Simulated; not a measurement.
# What RPBE and HSE06 cost for BGeH4OF

BGeH4OF (SMILES O[B](F)[GeH3]) has 8 atoms, and is taken here as neutral and with spin multiplicity 3, which need not be its ground state. A run at the HSE06/6-31G level (62 basis functions) finished in 3.4 s, on 2 threads of an Arm Neoverse V1.

Neighbour distances include: B–Ge 2.08 Å, B–F 1.33 Å, B–O 1.35 Å, Ge–H 1.54 Å. Single points, computed with an electronic-structure code. Each one ran with 2 threads of an Arm Neoverse V1.

| Method | Basis | Energy (hartree) | Dipole (D) | Wall time | Notes |
| --- | --- | --- | --- | --- | --- |
| RPBE-D4 | aug-cc-pVDZ (141 functions) | −2279.12423 | – | 17 s | restricted open-shell |
| BHLYP | def2-SVPD (136 functions) | −2278.70296 | 3.46 | 25 s | restricted open-shell; also forces |
| HSE06 | 6-31G (62 functions) | −2278.30452 | 3.63 | 3.4 s | unrestricted; also forces |

No ratio to RPBE-D4/aug-cc-pVDZ is drawn for BHLYP/def2-SVPD or HSE06/6-31G, since the runs differ in settings.

The HSE06/6-31G run was launched with `dft run in.yaml --threads 2 --pin off --events-out ev --progress --plain --max-ram 4352MiB`.

Times are wall-clock times, each measured once on a host shared with other jobs, which makes it rough. The program was a development build of December 2026, and later builds may differ in speed. Unless noted, its times include a search for a lower state from other starts. Results belong to these settings; their convergence is not shown here.
